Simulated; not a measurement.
# Timings for CH5Al2FSe: LDA, CCSD(T) and more

CH5Al2FSe has 10 atoms, and is taken here as neutral and with spin multiplicity 1. A run at the CCSD(T)/def2-TZVPP level (264 basis functions) finished in 3.3 min, on 4 threads of an Arm Neoverse V2.

Neighbour distances include: Al–Se 2.44 to 2.45 Å, C–Se 2.07 Å, Al–Al 2.78 Å, Al–C 1.96 Å. Single points, run with an electronic-structure code. Each run used 4 threads of an Arm Neoverse V2.

| Method | Basis | Energy (hartree) | Correlation energy (hartree) | HOMO–LUMO gap (eV) | Dipole (D) | Wall time | Notes |
| --- | --- | --- | --- | --- | --- | --- | --- |
| LDA | def2-TZVPP (264 functions) | −3020.91634 | – | 4.51 | – | 1.9 s |  |
| revPBE-D4 | def2-TZVPP (264 functions) | −3027.13686 | – | 4.60 | – | 2.3 s |  |
| B97M-V | def2-TZVPP (264 functions) | −3026.88544 | – | 5.09 | – | 11 s |  |
| r²SCAN-D4 | def2-TZVPP (264 functions) | −3027.33754 | – | 5.04 | 1.14 | 5.5 s | also forces |
| HSE06-D4 | def2-TZVPP (264 functions) | −3026.79734 | – | 5.83 | – | 4.1 s |  |
| PBE0-D4 | def2-TZVPP (264 functions) | −3026.81328 | – | 6.60 | – | 3.8 s |  |
| r²SCANh-D4 | def2-TZVPP (264 functions) | −3027.32268 | – | 5.80 | – | 6.5 s |  |
| PBE-QIDH | def2-TZVPP (264 functions) | −3026.29254 | – | – | – | 6.5 s | 21 frozen orbitals |
| MP2 | def2-QZVPP (493 functions) | −3025.26294 | −1.21369 | – | – | 24 s | 21 frozen orbitals |
| RPA@PBE | def2-TZVPP (264 functions) | −3025.31581 | −1.41143 | – | – | 6.0 s | 21 frozen orbitals |
| CCSD(T) | def2-TZVPP (264 functions) | −3024.91591 | −0.93417 | – | – | 3.3 min | 21 frozen orbitals |

On like hardware and at like settings, PBE-QIDH/def2-TZVPP took about 3.5 times as long as LDA/def2-TZVPP, RPA@PBE/def2-TZVPP about 3.2 times and CCSD(T)/def2-TZVPP about 110 times. No ratio to LDA/def2-TZVPP is drawn for r²SCAN-D4/def2-TZVPP or MP2/def2-QZVPP, since the runs differ in settings.

Times are wall-clock times, each measured once on a shared host, where other jobs can slow it. The program was a development build of December 2026, and later builds may differ in speed. Unless noted, its times include a search for a lower state from other starts. Results belong to these settings; their convergence is not shown here.
